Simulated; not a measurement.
How long does r²SCAN take for C2OS?

C2OS (SMILES [C]=C1OS1) has 4 atoms, and is taken here as neutral and with spin multiplicity 1. A run at the r²SCAN-D4/def2-SVP level (60 basis functions) took 0.87 s, on 1 thread of an Intel Xeon Platinum 8488C (Sapphire Rapids). Every run below took under ten seconds.

Neighbour distances: S–O 1.71 Å, C–S 1.82 Å, C–O 1.33 Å, C–C 1.26 Å. Single points, run with an electronic-structure code. Hardware for each run: 1 thread of an Intel Xeon Platinum 8488C (Sapphire Rapids).

Method     Basis                    Energy (hartree)  Wall time  Notes
r²SCAN-D4  def2-SVP (60 functions)  −549.01171        0.87 s     no search from other starts
HF         STO-3G (24 functions)    −541.55573        0.12 s

No cost ratio is given, since the runs differ in settings.

The r²SCAN-D4/def2-SVP run was launched with:
    dft run input.yaml --threads 1 --pin off --max-ram 2610MiB --events-out events.jsonl --progress --plain --runs-dir runs

Each time is the wall time of a single run on a shared host, where other jobs can slow it. The times of the program are those of a development build of December 2026. Unless noted, its times include a search for a lower state from other starts. Results belong to these settings; their convergence is not shown here.
